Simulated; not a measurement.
# InAl15N16 at 2 levels of theory: results, times and hardware

The system is a periodic cell of composition InAl15N16. A run at the HSE06+SOC level (96 atoms, 1×1×1 k mesh) finished in 7.5 min, on one NVIDIA H100 GPU and 2 threads of an AMD EPYC 7R13 (Zen 3). Every run below took under ten minutes.

Cell: 96 atoms, space group P1, edges of 9.416, 10.874 and 10.064 Å, angles of 90°, 10.73 Å³ per atom. Single point with forces, populations and analysis of states, computed with an electronic-structure code. Settings: plane waves to 420 eV with fully relativistic PAW; a 1×1×1 k mesh; noncollinear spin. HSE06+SOC took 7.5 min on one NVIDIA H100 GPU and 2 threads of an AMD EPYC 7R13 (Zen 3). Result: gap 4.89 eV, largest force 0.150 eV/Å.

Starting cell: 96 atoms, space group P1, edges of 9.418, 10.875 and 10.055 Å, angles of 90°, 10.73 Å³ per atom. Relaxation of the atoms and part of the cell, run with an electronic-structure code. Further output: populations. Settings: plane waves to 420 eV with PAW; a 1×1×1 shifted k mesh; no spin polarisation; symmetry off. PBEsol took 28 s on one NVIDIA H100 GPU and 2 threads of an AMD EPYC 7R13 (Zen 3). Result: relaxed volume 10.73 Å³/atom, gap 4.24 eV.

The HSE06+SOC run was launched with `dft run in.yaml --threads 2 --pin off --max-ram 20900MiB --runs-dir r --events-out ev --progress --plain --backend cuda --devices 0, --max-vram 18GiB`.

Times are wall-clock times, each measured once on a host shared with other jobs, which makes it rough. Other jobs may have used the GPU too. The program was a development build of December 2026, and later builds may differ in speed. With spin, its times can include a search for a lower state. Gaps are read on the k mesh, which can miss the band edges. The results hold for the settings shown, and need not be converged.
